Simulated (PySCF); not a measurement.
# The cost of calculations on C5H7NSe

C5H7NSe (SMILES Cc1c[se]c(C)n1) has 14 atoms, and is taken here as neutral and with spin multiplicity 1. An NMR calculation at the PBE0/aug-cc-pVDZ level (237 basis functions) finished in 42 s in PySCF, on 1 thread of an Arm Neoverse V1. Every run below took under a minute.

Neighbour distances: C–Se 1.86 to 1.92 Å, C–N 1.27 to 1.36 Å, C–C 1.36 to 1.49 Å, C–H 1.07 to 1.09 Å. NMR calculations, computed with PySCF 2.14.0 (with in-house routines). Settings: density fitting. Each run used 1 thread of an Arm Neoverse V1.

| Method | Basis | Mean C shielding (ppm) | Mean H shielding (ppm) | HOMO–LUMO gap (eV) | Wall time | Notes |
| --- | --- | --- | --- | --- | --- | --- |
| BLYP | cc-pVDZ (146 functions) | 94.2 | 28.63 | 4.00 | 35 s | also field gradients and a triplet excitation |
| BP86 | pcseg-1 (146 functions) | 91.2 | 28.44 | 4.01 | 33 s | also field gradients and a triplet excitation |
| PBE0 | aug-cc-pVDZ (237 functions) | 97.8 | 28.43 | 5.77 | 42 s |  |

No ratio to BLYP/cc-pVDZ is drawn for PBE0/aug-cc-pVDZ, since the runs differ in settings.

Each time is the wall time of a single run on a host shared with other jobs, which makes it rough. Results belong to these settings; their convergence is not shown here.
